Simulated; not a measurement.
# How long does r²SCAN take for C5H3BrN2?

C5H3BrN2 (SMILES C#Cn1cncc1Br) has 11 atoms, and is taken here as neutral and with spin multiplicity 1. A run at the r²SCAN-D4/def2-SVP level (145 basis functions) took 4.8 s, on 2 threads of an Arm Neoverse V1. Every run below took under ten seconds.

Neighbour distances: C–Br 1.87 Å, C–N 1.30 to 1.38 Å, C–C 1.20 to 1.37 Å, C–H 1.05 to 1.07 Å. Single points, computed with an electronic-structure code. Each run used 2 threads of an Arm Neoverse V1.

| Method | Basis | Energy (hartree) | HOMO–LUMO gap (eV) | Wall time | Notes |
| --- | --- | --- | --- | --- | --- |
| r²SCAN-D4 | def2-SVP (145 functions) | −2875.18267 | 4.60 | 4.8 s | no search from other starts |
| HF | STO-3G (56 functions) | −2840.79022 | – | 0.44 s |  |

No cost ratio is given, since the runs differ in settings.

The r²SCAN-D4/def2-SVP run was launched with `dft run input.yaml --threads 2 --pin off --max-ram 5220MiB --events-out events.jsonl --progress --plain --runs-dir runs`.

Each time is the wall time of a single run on a shared host, where other jobs can slow it. The program was a development build of December 2026, and later builds may differ in speed. Unless noted, its times include a search for a lower state from other starts. The results hold for the settings shown, and need not be converged.
